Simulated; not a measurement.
# The cost of calculations on CH2Se

CH2Se has 4 atoms, and is taken here as neutral and with spin multiplicity 1. A run at the CCSD(T)/cc-pVDZ level (51 basis functions) finished in 17 s, on 1 thread of an AMD EPYC. Every run below took under five minutes.

Neighbour distances: C–Se 1.82 Å, Se–H 1.48 Å, C–H 1.09 Å. Single points, run with an electronic-structure code. Settings: cc-pVDZ (51 functions). Each run used 1 thread of an AMD EPYC.

| Method | Energy (hartree) | Correlation energy (hartree) | Wall time | Notes |
| --- | --- | --- | --- | --- |
| PBE | −2440.26087 | – | 12 s | unrestricted |
| r²SCAN | −2440.64431 | – | 24 s | unrestricted |
| HF | −2438.71147 | – | 7.5 s | unrestricted |
| B3LYP | −2440.71215 | – | 16 s | unrestricted |
| PBE0 | −2440.34229 | – | 17 s | unrestricted |
| ωB97M-V | −2440.50686 | – | 60 s | unrestricted |
| B2PLYP | −2440.19825 | – | 18 s | 15 frozen orbitals; unrestricted |
| MP2 | −2438.91136 | −0.25055 | 5.5 s | no frozen orbitals |
| RPA@PBE | −2439.08158 | −0.39885 | 21 s | 15 frozen orbitals; unrestricted |
| CCSD(T) | −2438.92996 | −0.26914 | 17 s | 15 frozen orbitals |

On like hardware and at like settings, CCSD(T) took about 3.1 times as long as MP2. No ratio to MP2 is drawn for RPA@PBE, since the runs differ in settings. ⟨S²⟩ of the unrestricted determinant reaches 1.01, against 0.00 for a pure spin state. The T1 diagnostic reaches 0.063, so coupled cluster is less dependable here than usual.

The CCSD(T) run was launched with `dft run in.yaml --threads 1 --pin off --events-out ev --progress --plain --max-ram 2393MiB`.

Times are wall-clock times, each measured once on a shared host, where other jobs can slow it. The program was a development build of December 2026, and later builds may differ in speed. Unless noted, its times include a search for a lower state from other starts. The results hold for the settings shown, and need not be converged.
